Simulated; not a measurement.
# Timings for C5H2ClF3: r²SCAN, CCSD(T) and more

C5H2ClF3 (SMILES C#CC(Cl)=CC(F)(F)F) has 11 atoms, and is taken here as neutral and with spin multiplicity 1. A run at the CCSD(T)/def2-SVP level (140 basis functions) took 44 s, on 4 threads of an Arm Neoverse V1.

Neighbour distances: C–Cl 1.73 Å, C–F 1.33 to 1.34 Å, C–C 1.21 to 1.50 Å, C–H 1.08 to 1.09 Å. Single points, computed with an electronic-structure code. Hardware for each run: 4 threads of an Arm Neoverse V1.

| Method | Basis | Energy (hartree) | Correlation energy (hartree) | Wall time | Notes |
| --- | --- | --- | --- | --- | --- |
| MP2 | def2-TZVPP (318 functions) | −950.14470 | −1.69549 | 11 s | 13 frozen orbitals |
| CCSD(T) | def2-SVP (140 functions) | −949.10085 | −1.39921 | 44 s | 13 frozen orbitals |

No ratio is drawn from the two times, since the runs differ in settings.

Another geometry was used too. Neighbour distances: C–Cl 1.73 Å, C–F 1.34 Å, C–C 1.20 to 1.49 Å, C–H 1.05 to 1.08 Å. Single point, run with an electronic-structure code. Settings: def2-SVP (140 functions); no search from other starts. r²SCAN-D4 took 1.9 s on 4 threads of an Arm Neoverse V1. Result: energy −950.59437 hartree.

The CCSD(T)/def2-SVP run was launched with `dft run input.yaml --threads 4 --pin off --max-ram 7830MiB --events-out events.jsonl --progress --plain --runs-dir runs`.

Each time is the wall time of a single run on a shared host, where other jobs can slow it. The times of the program are those of a development build of December 2026. Unless noted, its times include a search for a lower state from other starts. The results hold for the settings shown, and need not be converged.
